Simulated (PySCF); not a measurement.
# C4H7ClO at 3 levels of theory: results, times and hardware

C4H7ClO (SMILES COC=CCCl) has 13 atoms, and is taken here as neutral and with spin multiplicity 1. An NMR calculation at the PBE0/pcSseg-1 level (144 basis functions) finished in 23 s in PySCF, on 1 thread of an Arm Neoverse N1. Every run below took under a minute.

Neighbour distances: C–Cl 1.81 Å, C–O 1.35 to 1.41 Å, C–C 1.33 to 1.48 Å, C–H 1.08 to 1.09 Å. NMR calculations, computed with PySCF 2.14.0 (with in-house routines). Settings: pcSseg-1 (144 functions); density fitting. Hardware for each run: 1 thread of an Arm Neoverse N1.
- BLYP (continuum solvent, water): 17 s; mean C shielding 83.5 ppm, mean H shielding 27.11 ppm, HOMO–LUMO gap 4.69 eV
- revPBE: 29 s; mean C shielding 91.5 ppm, mean H shielding 27.29 ppm, HOMO–LUMO gap 4.78 eV
- PBE0 (also field gradients): 23 s; mean C shielding 94.2 ppm, mean H shielding 27.27 ppm, HOMO–LUMO gap 6.95 eV

No ratio to BLYP is drawn for PBE0, since the runs differ in settings.

Each time is the wall time of a single run on a shared host, where other jobs can slow it. The results hold for the settings shown, and need not be converged.
